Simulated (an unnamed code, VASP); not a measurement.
# The cost of calculations on Rb2PdSe2

The system is a crystal of composition Rb2PdSe2. A relaxation of cell and atoms at the r²SCAN+rVV10 level (10 atoms, 6×6×2 k mesh) finished in 53 s in the unnamed code, on 4 threads of an Intel Xeon 6975P-C (Granite Rapids).

Starting cell: 10 atoms, space group P6_3/mmc, edges of 4.429, 4.429 and 20.701 Å, angles of 90°, 90° and 120°, 35.16 Å³ per atom. Relaxation of cell and atoms, computed with the unnamed code. Settings: plane waves to 500 eV with PAW; a 6×6×2 k mesh; no spin polarisation. r²SCAN+rVV10 took 53 s on 4 threads of an Intel Xeon 6975P-C (Granite Rapids). Result: relaxed volume 35.47 Å³/atom, no gap.

The cell is the same as at the start above. Single point with forces and stress, computed with VASP 6.6.1. Settings: plane waves to 500 eV with PAW (Pd, Rb_sv, Se); a 6×6×2 k mesh; no spin polarisation; PBEsol. Result: no gap, pressure 0.1 GPa, largest force 0.009 eV/Å.

The r²SCAN+rVV10 run was launched with `dft run input.yaml --threads 4 --pin off --max-ram 4608MiB --backend cpu --events-out ev --progress --plain --runs-dir out`.

Each time is the wall time of a single run on a shared host, where other jobs can slow it. The times of the unnamed code are those of a development build of December 2026. The results hold for the settings shown, and need not be converged.
